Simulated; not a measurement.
# How long does r²SCAN take for C4H6FNO2?

C4H6FNO2 (SMILES CN=CC(F)C(=O)O) has 14 atoms, and is taken here as neutral and with spin multiplicity 1. A run at the r²SCAN-D4/def2-SVP level (142 basis functions) finished in 1.4 s, on 4 threads of an Arm Neoverse V2. Every run below took under ten seconds.

Neighbour distances include: C–F 1.37 Å, C–O 1.20 to 1.33 Å, C–N 1.25 to 1.43 Å, C–C 1.50 to 1.53 Å. Single points, run with an electronic-structure code. Each one ran with 4 threads of an Arm Neoverse V2.

| Method | Basis | Energy (hartree) | Wall time | Notes |
| --- | --- | --- | --- | --- |
| r²SCAN-D4 | def2-SVP (142 functions) | −460.47379 | 1.4 s | no search from other starts |
| HF | STO-3G (46 functions) | −452.50907 | 0.16 s |  |

No ratio is drawn from the two times, since the runs differ in settings.

The r²SCAN-D4/def2-SVP run was launched with `dft run input.yaml --threads 4 --pin off --max-ram 7830MiB --events-out events.jsonl --progress --plain --runs-dir runs`.

Each time is the wall time of a single run on a host shared with other jobs, which makes it rough. The times of the program are those of a development build of December 2026. Unless noted, its times include a search for a lower state from other starts. Results belong to these settings; their convergence is not shown here.
